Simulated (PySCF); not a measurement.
# What PBE and CCSDT cost for KHO

KHO has 3 atoms, and is taken here with a charge of +1 and with spin multiplicity 2. A run at the CCSDT/STO-3G level (19 basis functions) finished in 2.4 s in PySCF, on 1 thread of an Arm Neoverse V1. Every run below took under ten seconds.

Neighbour distances: K–O 2.21 Å, O–H 0.95 Å. Single points, computed with PySCF 2.14.0. Settings: STO-3G (19 functions); unrestricted. Each one ran with 1 thread of an Arm Neoverse V1.

| Method | Energy (hartree) | Correlation energy (hartree) | Wall time | Notes |
| --- | --- | --- | --- | --- |
| PBE | −668.03657 | – | 3.3 s |  |
| r²SCAN | −668.31524 | – | 4.8 s |  |
| B3LYP | −668.35245 | – | 3.0 s |  |
| M06-2X | −668.37431 | – | 6.3 s |  |
| PBE0 | −668.13604 | – | 2.7 s |  |
| B2PLYP | −668.10224 | – | 2.9 s | 6 frozen orbitals |
| MP2 | −667.42662 | −0.02922 | 0.81 s | 6 frozen orbitals |
| CISD | −667.43538 | −0.03798 | 0.85 s | 6 frozen orbitals |
| CCSD(T) | −667.43626 | −0.03886 | 0.81 s | 6 frozen orbitals |
| CCSDT | −667.43632 | −0.03892 | 2.4 s | 6 frozen orbitals |

On like hardware and at like settings, r²SCAN took about 1.5 times as long as PBE, and B3LYP about as long. No ratio to PBE is drawn for some of the others, because of a very short run.

The CCSDT run was launched with `OMP_NUM_THREADS=1 python job.py`.

Times are wall-clock times, each measured once on a shared host, where other jobs can slow it. The results hold for the settings shown, and need not be converged.
